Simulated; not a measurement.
# Timings for C2H8N2O: revPBE0 and PBE0-DH

C2H8N2O has 13 atoms, and is taken here with a charge of +1 and with spin multiplicity 2. A run at the PBE0-DH/cc-pVDZ level (110 basis functions) needed 12 s, on 4 threads of an AMD EPYC 7B13 (Zen 3). Every run below took under a minute.

Neighbour distances include: C–O 1.41 Å, C–N 1.44 to 1.46 Å, C–C 1.52 Å, O–H 0.96 Å. Single point with forces, computed with an electronic-structure code. Settings: def2-SVP (110 functions); restricted open-shell. revPBE0-D3(BJ) took 3.5 s on 4 threads of an AMD EPYC 7B13 (Zen 3). Result: energy −265.12707 hartree.

Another geometry was used too. Neighbour distances include: C–O 1.21 Å, C–N 1.34 to 1.62 Å, C–C 1.42 Å, N–H 1.00 to 1.21 Å. No bond of normal length joins C2H5N2O, H, H and H, which come within 1.31 Å. The geometry need not be a minimum. Single point with forces, run with an electronic-structure code. Settings: cc-pVDZ (110 functions); unrestricted. PBE0-DH (5 frozen orbitals) took 12 s on 4 threads of an AMD EPYC 7B13 (Zen 3). Result: energy −264.83625 hartree.

The PBE0-DH/cc-pVDZ run was launched with `dft run in.yaml --threads 4 --pin off --events-out ev --progress --plain --max-ram 10444MiB`.

Times are wall-clock times, each measured once on a host shared with other jobs, which makes it rough. The program was a development build of December 2026, and later builds may differ in speed. Unless noted, its times include a search for a lower state from other starts. The results hold for the settings shown, and need not be converged.
